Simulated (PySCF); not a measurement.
# How long does PBE0 take for C3H9BrO2Si2?

C3H9BrO2Si2 (SMILES C[SiH](Br)O[SiH](C)C=O) has 17 atoms, and is taken here as neutral and with spin multiplicity 1. A run at the PBE0/def2-SVP level (183 basis functions) finished in 15 s in PySCF, on 1 thread of an Arm Neoverse V1. Every run below took under a minute.

Neighbour distances include: Si–Br 2.21 Å, Si–O 1.62 to 1.63 Å, Si–C 1.88 to 1.92 Å, C–O 1.21 Å. Single point, run with PySCF 2.14.0 (with in-house routines). Settings: def2-SVP (183 functions); density fitting. PBE0 took 15 s on 1 thread of an Arm Neoverse V1. Result: energy −3421.91609 hartree, HOMO–LUMO gap 5.48 eV, dipole 2.28 D.

Another geometry was used too. Neighbour distances include: Si–Br 2.24 Å, Si–O 1.66 to 1.67 Å, Si–C 1.89 to 1.91 Å, C–O 1.24 Å. Single point, computed with PySCF 2.14.0 (with in-house routines). Settings: pcseg-1 (178 functions); density fitting. PBE took 29 s on 1 thread of an Arm Neoverse V1. Result: energy −3422.07257 hartree, HOMO–LUMO gap 2.80 eV, dipole 2.55 D.

Times are wall-clock times, each measured once on a shared host, where other jobs can slow it. The results hold for the settings shown, and need not be converged.
